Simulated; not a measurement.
# Ca4Te4: results and run times by method

Ca4Te4 has 8 atoms, and is taken here as neutral and with spin multiplicity 1. A run at the RPA@PBE/def2-SVP level (200 basis functions) needed 21 s, on 4 threads of an Arm Neoverse V1, building on an earlier run. Every run below took under a minute.

Neighbour distances: Ca–Te 3.01 Å, Ca–Ca 3.78 Å. Single points, computed with an electronic-structure code. Settings: no search from other starts; core potential; started from an earlier run. Each run used 4 threads of an Arm Neoverse V1.

| Method | Basis | Energy (hartree) | Correlation energy (hartree) | HOMO–LUMO gap (eV) | Wall time | Notes |
| --- | --- | --- | --- | --- | --- | --- |
| PBE-D4 | def2-SVP (200 functions) | −3781.75471 | – | 2.80 | 9.0 s |  |
| r²SCAN-D4 | def2-TZVP (344 functions) | −3783.32284 | – | 3.37 | 30 s |  |
| PBE0-D4 | def2-SVP (200 functions) | −3782.02664 | – | 4.21 | 13 s |  |
| MP2 | def2-SVP (200 functions) | −3776.24873 | −0.97809 | – | 12 s | 36 frozen orbitals |
| RPA@PBE | def2-SVP (200 functions) | −3776.67877 | −1.51001 | – | 21 s | 36 frozen orbitals |

No ratio to PBE-D4/def2-SVP is drawn for the higher levels, because of different settings or a start from an earlier run.

The RPA@PBE/def2-SVP run was launched with `dft run in.yaml --threads 4 --pin off --events-out ev --progress --plain --max-ram 4787MiB`.

Times are wall-clock times, each measured once on a host shared with other jobs, which makes it rough. The program was a development build of December 2026, and later builds may differ in speed. The results hold for the settings shown, and need not be converged.
